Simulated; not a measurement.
Timings for BrClF: HF and MP2

BrClF has 3 atoms, and is taken here with a charge of −1 and with spin multiplicity 1. A run at the MP2/def2-TZVPD level needed 26 s, on 1 thread of an Arm Neoverse V2.

No bond of normal length joins Br, F and Cl, which come within 2.81 Å. Single point with forces, run with an electronic-structure code. Settings: def2-TZVPD. MP2 took 26 s on 1 thread of an Arm Neoverse V2. Result: energy −3132.09264 hartree, correlation energy −0.85752 hartree.

Another geometry was used too. No bond of normal length joins Br, F and Cl, which come within 2.27 Å. Single point with forces, run with an electronic-structure code. Settings: def2-TZVPD. HF took 3.5 s on 1 thread of an Arm Neoverse V2. Result: energy −3131.29667 hartree.

The MP2 run was launched with:
    dft run input.yaml --threads 1 --pin off --max-ram 2560MiB --backend cpu --events-out ev --progress --plain --runs-dir out

Each time is the wall time of a single run on a host shared with other jobs, which makes it rough. The times of the program are those of a development build of December 2026. Unless noted, its times include a search for a lower state from other starts. The results hold for the settings shown, and need not be converged.
